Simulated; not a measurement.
# Timings for C3H6BeLi: HF and r²SCAN

C3H6BeLi has 11 atoms, and is taken here as neutral and with spin multiplicity 2. A run at the r²SCAN-D4/def2-SVP level (90 basis functions) finished in 3.9 s, on 2 threads of an Arm Neoverse V1.

Neighbour distances include: C–C 1.47 Å, Be–C 1.81 to 1.87 Å, Li–C 1.97 Å, C–H 1.09 to 1.10 Å. Single points, run with an electronic-structure code. Settings: unrestricted. Hardware for each run: 2 threads of an Arm Neoverse V1.
- r²SCAN-D4 (def2-SVP, 90 functions; no search from other starts): 3.9 s; energy −139.91970 hartree
- HF (STO-3G, 31 functions): 0.34 s; energy −137.37720 hartree

No cost ratio is given, since the runs differ in settings.

The r²SCAN-D4/def2-SVP run was launched with `dft run input.yaml --threads 2 --pin off --max-ram 4350MiB --events-out events.jsonl --progress --plain --runs-dir runs`.

Times are wall-clock times, each measured once on a shared host, where other jobs can slow it. The times of the program are those of a development build of December 2026. Unless noted, its times include a search for a lower state from other starts. Results belong to these settings; their convergence is not shown here.
